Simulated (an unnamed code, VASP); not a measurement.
# How long does r²SCAN take for LaB3N4?

The system is a crystal of composition LaB3N4. A run at the r²SCAN level (8 atoms, 6×10×4 k mesh) finished in 23 min in VASP, with 1 MPI rank on an Intel Xeon Platinum 8259CL (Cascade Lake).

Cell: 8 atoms, space group Pm, edges of 4.513, 2.668 and 6.415 Å, angles of 90°, 90.6° and 90°, 9.65 Å³ per atom. Single points with forces and stress, run with VASP 6.6.1. Settings: plane waves to 520 eV with PAW (B, La, N); a 6×10×4 k mesh; no spin polarisation. Each run used 1 MPI rank on an Intel Xeon Platinum 8259CL (Cascade Lake).
- PBE: 5.2 min; no gap, pressure 2.2 GPa, largest force 0.429 eV/Å
- r²SCAN: 23 min; no gap, pressure 0.1 GPa, largest force 0.226 eV/Å

At the same numerical settings on the same kind of machine, r²SCAN took about 4.5 times as long as PBE. The time of r²SCAN includes a first step with PBE, which took 4.2 min.

Starting cell: 8 atoms, space group Pm, edges of 4.522, 2.674 and 6.477 Å, angles of 90°, 90.5° and 90°, 9.79 Å³ per atom. Relaxation of cell and atoms, run with the unnamed code. Settings: plane waves to 500 eV with PAW; a 6×8×4 k mesh; no spin polarisation; r²SCAN. Result: relaxed volume 9.65 Å³/atom, no gap.

Each step of the r²SCAN (VASP) run was launched with `mpirun -np 1 vasp_std > vasp.out`.

Times are wall-clock times, each measured once on a shared host, where other jobs can slow it. The unnamed code was a development build of December 2026. The results hold for the settings shown, and need not be converged.
